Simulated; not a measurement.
The cost of calculations on SiH4O

SiH4O has 6 atoms, and is taken here as neutral and with spin multiplicity 1. A run at the CCSDT(Q)/cc-pVDZ level (52 basis functions) took 1.7 min, on 1 thread of an Arm Neoverse V2. Every run below took under five minutes.

Neighbour distances: Si–H 1.53 to 1.63 Å, O–H 0.96 Å. No bond of normal length joins HO and SiH3, which come within 1.43 Å. The geometry need not be a minimum. Single points, run with an electronic-structure code.

Method         Basis                    Energy (hartree)  Correlation energy (hartree)  Wall time  Hardware                                            Notes
PBE            cc-pVDZ (52 functions)   −366.73502        –                             7.0 s      1 thread, Arm Neoverse V2                           unrestricted
revPBE         cc-pVDZ (52 functions)   −366.89263        –                             7.0 s      1 thread, Arm Neoverse V2                           unrestricted
r²SCAN         cc-pVDZ (52 functions)   −366.90223        –                             13 s       1 thread, Arm Neoverse V2                           unrestricted
HF             cc-pVDZ (52 functions)   −365.98448        –                             1.0 s      1 thread, Arm Neoverse V2                           unrestricted
B3LYP          cc-pVDZ (52 functions)   −366.99185        –                             4.3 s      1 thread, Arm Neoverse V2                           unrestricted
PBE0           cc-pVDZ (52 functions)   −366.75900        –                             4.0 s      1 thread, Arm Neoverse V2                           unrestricted
ωB97M-V        cc-pVDZ (52 functions)   −366.89515        –                             19 s       1 thread, Arm Neoverse V2                           unrestricted
B2PLYP         cc-pVDZ (52 functions)   −366.76037        –                             6.5 s      1 thread, Arm Neoverse V2                           6 frozen orbitals; unrestricted
MP2            def2-SVP (52 functions)  −366.10489        −0.33675                      0.18 s     1 thread, Arm Neoverse V2                           no frozen orbitals; no search from other starts
RPA@PBE        cc-pVDZ (52 functions)   −366.46612        −0.53925                      9.0 s      1 thread, Arm Neoverse V2                           6 frozen orbitals; unrestricted
MRCISD+Q(2,2)  cc-pVDZ (52 functions)   −366.30386        –                             0.93 s     1 thread, Arm Neoverse V2                           frozen core
CCSD(T)        cc-pVDZ (52 functions)   −366.30652        −0.37781                      0.93 s     1 thread, Arm Neoverse V2                           6 frozen orbitals
CCSD(T)        cc-pVTZ (120 functions)  −366.43021        −0.45906                      8.5 s      1 × NVIDIA H100 + 2 threads, AMD EPYC 7R13 (Zen 3)  6 frozen orbitals
CCSDT(Q)       cc-pVDZ (52 functions)   −366.30974        −0.32525                      1.7 min    1 thread, Arm Neoverse V2                           6 frozen orbitals; unrestricted

No ratio to PBE/cc-pVDZ is drawn for the higher levels, because of different hardware or settings or searches for a lower state. ⟨S²⟩ of the unrestricted determinant reaches 0.95, against 0.00 for a pure spin state. The T1 diagnostic reaches 0.087, so coupled cluster is less dependable here than usual.

The CCSDT(Q)/cc-pVDZ run was launched with:
    dft run in.yaml --threads 1 --pin off --events-out ev --progress --plain --max-ram 2393MiB

Times are wall-clock times, each measured once on a shared host, where other jobs can slow it. Other jobs may have used the GPU too. The times of the program are those of a development build of December 2026. Unless noted, its times include a search for a lower state from other starts. Results belong to these settings; their convergence is not shown here.
